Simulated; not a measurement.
# Timings for C5H4ClF: r²SCAN, CCSD(T) and more

C5H4ClF (SMILES FC1=CCC(Cl)=C1) has 11 atoms, and is taken here as neutral and with spin multiplicity 1. A run at the CCSD(T)/def2-SVP level (122 basis functions) took 31 s, on 2 threads of an AMD EPYC 7R43 (Zen 3). Every run below took under a minute.

Neighbour distances: C–Cl 1.72 Å, C–F 1.33 Å, C–C 1.35 to 1.51 Å, C–H 1.09 to 1.11 Å. Single points, computed with an electronic-structure code. Each one ran with 2 threads of an AMD EPYC 7R43 (Zen 3).

| Method | Basis | Energy (hartree) | Correlation energy (hartree) | Wall time | Notes |
| --- | --- | --- | --- | --- | --- |
| MP2 | def2-TZVPP (284 functions) | −751.91003 | −1.22511 | 17 s | 11 frozen orbitals |
| CCSD(T) | def2-SVP (122 functions) | −751.23939 | −1.05090 | 31 s | 11 frozen orbitals |

No ratio is drawn from the two times, since the runs differ in settings.

Another geometry was used too. Neighbour distances: C–Cl 1.71 Å, C–F 1.34 Å, C–C 1.34 to 1.50 Å, C–H 1.07 to 1.09 Å. Single point, run with an electronic-structure code. Settings: def2-SVP (122 functions); no search from other starts. r²SCAN-D4 took 4.5 s on 2 threads of an AMD EPYC 7R43 (Zen 3). Result: energy −752.39240 hartree.

The CCSD(T)/def2-SVP run was launched with `dft run input.yaml --threads 2 --pin off --max-ram 4350MiB --events-out events.jsonl --progress --plain --runs-dir runs`.

Each time is the wall time of a single run on a shared host, where other jobs can slow it. The times of the program are those of a development build of December 2026. Unless noted, its times include a search for a lower state from other starts. The results hold for the settings shown, and need not be converged.
